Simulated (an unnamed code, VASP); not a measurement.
# Timings for MnS: PBE, HSE06 and more

The system is a crystal of composition MnS. A run at the HSE06 level (4 atoms, 4×4×2 k mesh) finished in 16 min in VASP, with 1 MPI rank on an Intel Xeon Platinum 8488C (Sapphire Rapids).

Cell: 4 atoms, space group P6_3mc, edges of 3.976, 3.976 and 6.432 Å, angles of 90°, 90° and 120°, 22.01 Å³ per atom. Single points with forces, stress and populations, computed with VASP 6.6.1. Settings: spin-polarised.

| Method | Basis | k mesh | Gap (eV) | Pressure (GPa) | Largest force (eV/Å) | Net moment (μB) | Wall time | Hardware | Notes |
| --- | --- | --- | --- | --- | --- | --- | --- | --- | --- |
| PBE | PAW (Mn_pv, S), 500 eV | 3×3×2 | none | 0.4 | 0.205 | 9.73 | 31 s | 1 MPI rank, Intel Xeon Platinum 8488C (Sapphire Rapids) |  |
| r²SCAN+U | PAW (Mn_pv, S), 520 eV | 6×6×3 | 1.74 | 3.7 | 0.237 | 10.00 | 1.9 min | 1 MPI rank, Intel Xeon 6975P-C (Granite Rapids) | U = 2.5 eV on Mn; also fields on a grid |
| HSE06 | PAW (Mn_pv, S), 450 eV | 4×4×2 | 2.13 | 2.6 | 0.227 | 10.00 | 16 min | 1 MPI rank, Intel Xeon Platinum 8488C (Sapphire Rapids) | PRECFOCK = Fast |

No ratio to PBE is drawn for r²SCAN+U or HSE06, since the runs differ in hardware or settings. The times of r²SCAN+U and HSE06 include a first step with PBE, which took 33 s and 34 s.

The starting cell is the same as above. Relaxations of cell and atoms, computed with the unnamed code. Further output: populations. Settings: spin-polarised.

| Method | Basis | k mesh | Relaxed volume (Å³/atom) | Gap (eV) | Hardware |
| --- | --- | --- | --- | --- | --- |
| PBEsol | PAW, 420 eV | 15×15×8 | 19.99 | 0.53 | 2 threads, Arm Neoverse V2 |
| r²SCAN | PAW, 500 eV | 9×9×4 | 21.75 | 1.75 | 4 threads, Intel Xeon Platinum 8488C (Sapphire Rapids) |

Each step of the HSE06 run was launched with `mpirun -np 1 vasp_std > vasp.out`.

Times are wall-clock times, each measured once on a host shared with other jobs, which makes it rough. Gaps are read on the k mesh, which can miss the band edges. The 3×3×2 mesh is coarse, and a denser one would cost more. Some runs may not have reached the lowest state. Results belong to these settings; their convergence is not shown here.
